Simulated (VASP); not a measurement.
# The cost of calculations on ErPd

The system is a crystal of composition ErPd. A run at the r²SCAN level (2 atoms, 11×11×11 k mesh) took 6.5 min in VASP, with 1 MPI rank on an Intel Xeon 6975P-C (Granite Rapids). Every run below took under ten minutes.

Cell: 2 atoms, space group Pm-3m, edges of 3.453 Å, angles of 90°, 20.59 Å³ per atom. Single points with populations, run with VASP 6.6.1. Settings: spin-polarised.

| Method | Basis | k mesh | Gap (eV) | Pressure (GPa) | Net moment (μB) | Wall time | Hardware |
| --- | --- | --- | --- | --- | --- | --- | --- |
| PBE | PAW (Er, Pd), 600 eV | 12×12×12 | none | 4.4 | 2.52 | 5.1 min | 1 MPI rank, Intel Xeon Platinum 8375C (Ice Lake) |
| r²SCAN | PAW (Er, Pd), 520 eV | 11×11×11 | none | 0.9 | 2.83 | 6.5 min | 1 MPI rank, Intel Xeon 6975P-C (Granite Rapids) |

No ratio is drawn from the two times, since the runs differ in hardware and settings. The time of r²SCAN includes a first step with PBE, which took 76 s.

Each step of the r²SCAN run was launched with `mpirun -np 1 vasp_std > vasp.out`.

Each time is the wall time of a single run on a shared host, where other jobs can slow it. Some runs may not have reached the lowest state. The results hold for the settings shown, and need not be converged.
